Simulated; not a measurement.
# Ti23O47Cl at 2 levels of theory: results, times and hardware

The system is a supercell of composition Ti23O47Cl. A run at the r²SCAN level (71 atoms, 1×1×1 shifted k mesh) took 6.8 s, on one NVIDIA GB200 GPU and 8 threads of an Arm Neoverse V2.

Cell: 71 atoms, edges of 9.183, 9.183 and 8.817 Å, angles of 90°, 10.47 Å³ per atom. Single point with forces, populations and analysis of states, run with an electronic-structure code. Settings: plane waves to 500 eV with PAW; a 1×1×1 shifted k mesh; spin-polarised; symmetry off. r²SCAN took 6.8 s on one NVIDIA GB200 GPU and 8 threads of an Arm Neoverse V2. Result: gap 0.27 eV, largest force 0.294 eV/Å, net moment 1.00 μB.

Starting cell: 71 atoms, edges of 9.183, 9.183 and 8.817 Å, angles of 90°, 10.47 Å³ per atom. Its atoms' positions may differ from those above. Relaxation of the atoms, computed with an electronic-structure code. Further output: populations. Settings: plane waves to 420 eV with PAW; a 1×1×1 shifted k mesh; spin-polarised; symmetry off. PBEsol took 21 s on one NVIDIA GB200 GPU and 8 threads of an Arm Neoverse V2. Result: gap 0.27 eV, net moment 1.00 μB.

The r²SCAN run was launched with `dft run in.yaml --threads 8 --pin off --max-ram 118750MiB --runs-dir r --events-out ev --progress --plain --backend cuda --devices 0, --max-vram 170GiB`.

Each time is the wall time of a single run on a shared host, where other jobs can slow it. Other jobs may have used the GPU too. The times of the program are those of a development build of December 2026. With spin, its times can include a search for a lower state. Gaps lie between the cell's highest filled and lowest empty level on the k mesh. The 1×1×1 mesh is coarse, and a denser one would cost more. Some runs may not have reached the lowest state. Results belong to these settings; their convergence is not shown here.
